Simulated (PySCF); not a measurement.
C3H7Ge at 3 levels of theory: results, times and hardware

C3H7Ge (SMILES C=[C](C)[GeH2-]) has 11 atoms, and is taken here with a charge of −1 and with spin multiplicity 1. An NMR calculation at the HSE06/aug-cc-pVDZ level (168 basis functions) finished in 25 s in PySCF, on 1 thread of an Arm Neoverse V2. Every run below took under a minute.

Neighbour distances: Ge–C 2.05 Å, C–C 1.32 to 1.49 Å, Ge–H 1.71 Å, C–H 1.08 to 1.10 Å. NMR calculations, computed with PySCF 2.14.0 (with in-house routines). Settings: density fitting. Each run used 1 thread of an Arm Neoverse V2.

Method     Basis                        Mean C shielding (ppm)  Mean H shielding (ppm)  HOMO–LUMO gap (eV)  Wall time  Notes
CAM-B3LYP  3-21G (63 functions)         109.9                   29.45                   8.14                6.2 s      also fields on a grid
HSE06      aug-cc-pVDZ (168 functions)  87.0                    27.91                   2.85                25 s       also field gradients and a triplet excitation
PBE0       pcSseg-1 (127 functions)     72.6                    28.05                   5.42                11 s       also field gradients and fields on a grid

No ratio to CAM-B3LYP/3-21G is drawn for HSE06/aug-cc-pVDZ or PBE0/pcSseg-1, since the runs differ in settings.

Each time is the wall time of a single run on a shared host, where other jobs can slow it. The results hold for the settings shown, and need not be converged.
